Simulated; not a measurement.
# CH2BCl2F: results and run times by method

CH2BCl2F (SMILES FCB(Cl)Cl) has 7 atoms, and is taken here as neutral and with spin multiplicity 1. A run at the MP2/def2-TZVPP level (205 basis functions) finished in 20 s, on 1 thread of an AMD EPYC (Zen 3). Every run below took under a minute.

Neighbour distances: B–Cl 1.74 to 1.75 Å, C–F 1.37 Å, B–C 1.57 Å, C–H 1.11 Å. Single points, computed with an electronic-structure code. Hardware for each run: 1 thread of an AMD EPYC (Zen 3).
- PBE0 (def2-TZVPD, 224 functions; also forces): 30 s; energy −1084.09726 hartree, HOMO–LUMO gap 7.53 eV, dipole 1.37 D
- MP2 (def2-TZVPP, 205 functions; 13 frozen orbitals): 20 s; energy −1083.21382 hartree, correlation energy −0.88776 hartree
- CCSD(T) (def2-SVP, 88 functions; 13 frozen orbitals): 23 s; energy −1082.54367 hartree, correlation energy −0.72519 hartree

No ratio to PBE0/def2-TZVPD is drawn for MP2/def2-TZVPP or CCSD(T)/def2-SVP, since the runs differ in settings.

Another geometry was used too. Neighbour distances: B–Cl 1.70 to 1.72 Å, C–F 1.38 Å, B–C 1.60 Å, C–H 1.10 Å. Single point, computed with an electronic-structure code. Settings: def2-SVP (88 functions); no search from other starts. r²SCAN-D4 took 6.3 s on 1 thread of an AMD EPYC (Zen 3). Result: energy −1083.92479 hartree, HOMO–LUMO gap 5.75 eV.

The MP2/def2-TZVPP run was launched with `dft run input.yaml --threads 1 --pin off --max-ram 2610MiB --events-out events.jsonl --progress --plain --runs-dir runs`.

Each time is the wall time of a single run on a shared host, where other jobs can slow it. The times of the program are those of a development build of December 2026. Unless noted, its times include a search for a lower state from other starts. Results belong to these settings; their convergence is not shown here.
